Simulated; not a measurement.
# The cost of calculations on MgTiIr2

The system is a crystal of composition MgTiIr2. A relaxation of cell and atoms at the r²SCAN level (4 atoms, 14×14×14 k mesh) took 63 s, on 1 thread of an Intel Xeon 6975P-C (Granite Rapids).

Starting cell: 4 atoms, space group Fm-3m, edges of 4.382 Å, angles of 60°, 14.88 Å³ per atom. Relaxations of cell and atoms, computed with an electronic-structure code. Settings: a 14×14×14 k mesh; no spin polarisation.
- PBE (plane waves to 420 eV with PAW): 71 s on 1 thread of an AMD EPYC 7571; relaxed volume 14.86 Å³/atom, no gap
- r²SCAN (plane waves to 500 eV with PAW): 63 s on 1 thread of an Intel Xeon 6975P-C (Granite Rapids); relaxed volume 14.56 Å³/atom, gap 0.15 eV

No ratio is drawn from the two times, since the runs differ in hardware and settings.

The r²SCAN run was launched with `dft run input.yaml --threads 1 --pin off --max-ram 2560MiB --backend cpu --events-out ev --progress --plain --runs-dir out`.

Each time is the wall time of a single run on a host shared with other jobs, which makes it rough. The times of the program are those of a development build of December 2026. Gaps are read on the k mesh, which can miss the band edges. Results belong to these settings; their convergence is not shown here.
